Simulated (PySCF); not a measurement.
What ωB97X-D and PBE0 cost for C4H11BO2

C4H11BO2 (SMILES CB(O)OC(C)C) has 18 atoms, and is taken here as neutral and with spin multiplicity 1. An NMR calculation at the PBE0/pcSseg-1 level (174 basis functions) finished in 36 s in PySCF, on 1 thread of an Arm Neoverse V1. Every run below took under a minute.

Neighbour distances include: C–O 1.42 Å, B–O 1.36 to 1.37 Å, C–C 1.52 Å, B–C 1.58 Å. NMR calculations, computed with PySCF 2.14.0 (with in-house routines). Settings: pcSseg-1 (174 functions); density fitting. Each one ran with 1 thread of an Arm Neoverse V1.

Method   Mean C shielding (ppm)  Mean H shielding (ppm)  HOMO–LUMO gap (eV)  Wall time  Notes
PBE0     155.7                   29.86                   9.41                36 s       also field gradients and fields on a grid
ωB97X-D  155.7                   29.99                   13.18               32 s

No ratio is drawn from the two times, since the runs differ in settings.

Each time is the wall time of a single run on a shared host, where other jobs can slow it. The results hold for the settings shown, and need not be converged.
